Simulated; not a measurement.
# Timings for Al16N16H36: PBE, PBE0 and more

Al16N16H36 has 68 atoms, and is taken here as neutral and with spin multiplicity 1. A run at the PBE0-D4/def2-SVP level (692 basis functions) needed 11 s, on one NVIDIA H100 GPU and 4 threads of an AMD EPYC 7R13 (Zen 3), building on an earlier run. Every run below took under a minute.

Neighbour distances: Al–N 1.90 to 2.00 Å, Al–H 1.59 to 1.60 Å, N–H 1.02 to 1.03 Å. Single points, run with an electronic-structure code. Settings: def2-SVP (692 functions); no search from other starts; density fitting; started from an earlier run. Each run used one NVIDIA H100 GPU and 4 threads of an AMD EPYC 7R13 (Zen 3).
- PBE-D4: 5.5 s; energy −4773.24249 hartree, HOMO–LUMO gap 4.03 eV
- r²SCAN-D4: 7.0 s; energy −4775.65025 hartree, HOMO–LUMO gap 4.75 eV
- PBE0-D4 (also forces): 11 s; energy −4773.74233 hartree, HOMO–LUMO gap 6.14 eV, dipole 14.93 D

No ratio to PBE-D4 is drawn for r²SCAN-D4 or PBE0-D4, because of different settings or a start from an earlier run.

The PBE0-D4 run was launched with `dft run in.yaml --threads 4 --pin off --events-out ev --progress --plain --max-ram 66560MiB --backend cuda --devices 0, --max-vram 37GiB`.

Each time is the wall time of a single run on a shared host, where other jobs can slow it. Other jobs may have used the GPU too. The program was a development build of December 2026, and later builds may differ in speed. Results belong to these settings; their convergence is not shown here.
